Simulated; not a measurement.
# C3H9AlO at 3 levels of theory: results, times and hardware

C3H9AlO has 14 atoms, and is taken here with a charge of −1 and with spin multiplicity 2. A run at the PBE0-DH/pcseg-2 level (280 basis functions) finished in 28 s, on 4 threads of an Arm Neoverse V2. Every run below took under a minute.

Neighbour distances include: Al–O 1.96 Å, C–O 1.23 Å, C–C 1.48 to 1.49 Å, Al–H 1.59 to 1.61 Å. Single points, computed with an electronic-structure code. Each one ran with 4 threads of an Arm Neoverse V2.

| Method | Basis | Energy (hartree) | Wall time | Notes |
| --- | --- | --- | --- | --- |
| BHLYP-D3(BJ) | def2-SVPD (179 functions) | −437.07891 | 6.5 s | restricted open-shell; also forces |
| ωB97X | cc-pVTZ (280 functions) | −437.41398 | 15 s | unrestricted |
| PBE0-DH | pcseg-2 (280 functions) | −437.10623 | 28 s | 9 frozen orbitals; unrestricted; also forces |

No ratio to BHLYP-D3(BJ)/def2-SVPD is drawn for PBE0-DH/pcseg-2, since the runs differ in settings.

The PBE0-DH/pcseg-2 run was launched with `dft run in.yaml --threads 4 --pin off --events-out ev --progress --plain --max-ram 10444MiB`.

Times are wall-clock times, each measured once on a host shared with other jobs, which makes it rough. The times of the program are those of a development build of December 2026. Unless noted, its times include a search for a lower state from other starts. The results hold for the settings shown, and need not be converged.
